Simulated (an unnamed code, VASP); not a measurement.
TiSi: results and run times by method

The system is a crystal of composition TiSi. A relaxation of cell and atoms at the r²SCAN level (6 atoms, 12×12×8 k mesh) finished in 9.7 min in the unnamed code, on 1 thread of an Intel Xeon at 2.5 GHz (Skylake/Cascade Lake).

Starting cell: 6 atoms, space group P-6m2, edges of 4.474, 4.474 and 5.410 Å, angles of 90°, 90° and 120°, 15.63 Å³ per atom. Relaxation of cell and atoms, computed with the unnamed code. Further output: fields on a grid. Settings: plane waves to 500 eV with PAW; a 12×12×8 k mesh; no spin polarisation. r²SCAN took 9.7 min on 1 thread of an Intel Xeon at 2.5 GHz (Skylake/Cascade Lake). Result: relaxed volume 14.91 Å³/atom, no gap.

Another cell: 6 atoms, space group P-3m1, edges of 4.486, 4.486 and 5.048 Å, angles of 90°, 90° and 120°, 14.67 Å³ per atom. Single point with forces and stress, computed with VASP 6.6.1. Settings: plane waves to 520 eV with PAW (Si, Ti_sv); a 12×12×8 k mesh; no spin polarisation; PBEsol. Result: no gap, pressure 0.1 GPa.

A busy host probably lengthened the run of PBEsol.

The r²SCAN run was launched with:
    dft run input.yaml --threads 1 --pin off --max-ram 2560MiB --backend cpu --events-out ev --progress --plain --runs-dir out

Each time is the wall time of a single run on a shared host, where other jobs can slow it. The times of the unnamed code are those of a development build of December 2026. Results belong to these settings; their convergence is not shown here.
